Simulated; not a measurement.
# Timings for C4H8Li: HF and r²SCAN

C4H8Li (SMILES [Li][CH]C(C)C) has 13 atoms, and is taken here as neutral and with spin multiplicity 2. A run at the r²SCAN-D4/def2-SVP level (105 basis functions) finished in 4.2 s, on 2 threads of an Arm Neoverse V1. Every run below took under ten seconds.

Neighbour distances: C–C 1.50 to 1.54 Å, Li–C 1.87 Å, C–H 1.09 to 1.10 Å. Single points, run with an electronic-structure code. Settings: unrestricted. Hardware for each run: 2 threads of an Arm Neoverse V1.
- r²SCAN-D4 (def2-SVP, 105 functions; no search from other starts): 4.2 s; energy −164.44557 hartree
- HF (STO-3G, 33 functions): 0.22 s; energy −161.53620 hartree

No cost ratio is given, since the runs differ in settings.

The r²SCAN-D4/def2-SVP run was launched with `dft run input.yaml --threads 2 --pin off --max-ram 4350MiB --events-out events.jsonl --progress --plain --runs-dir runs`.

Times are wall-clock times, each measured once on a host shared with other jobs, which makes it rough. The times of the program are those of a development build of December 2026. Unless noted, its times include a search for a lower state from other starts. The results hold for the settings shown, and need not be converged.
